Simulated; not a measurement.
What LDA and r²SCAN cost for CH5FOSSi

CH5FOSSi has 10 atoms, and is taken here with a charge of +1 and with spin multiplicity 2. A run at the r²SCAN/cc-pVTZ-DK level (228 basis functions) needed 32 s, on 4 threads of an Intel Xeon at 2.8 GHz. Every run below took under a minute.

Neighbour distances include: Si–S 2.11 Å, Si–F 1.60 Å, Si–O 1.62 Å, C–O 1.42 Å. Single points, computed with an electronic-structure code. Settings: unrestricted. Hardware for each run: 4 threads of an Intel Xeon at 2.8 GHz.

Method  Basis                       Energy (hartree)  Wall time
LDA     6-31G (63 functions)        −899.31922        3.4 s
r²SCAN  cc-pVTZ-DK (228 functions)  −905.44035        32 s

No cost ratio is given, since the runs differ in settings.

The r²SCAN/cc-pVTZ-DK run was launched with:
    dft run in.yaml --threads 4 --pin off --events-out ev --progress --plain --max-ram 10444MiB

Each time is the wall time of a single run on a shared host, where other jobs can slow it. The program was a development build of December 2026, and later builds may differ in speed. Unless noted, its times include a search for a lower state from other starts. The results hold for the settings shown, and need not be converged.
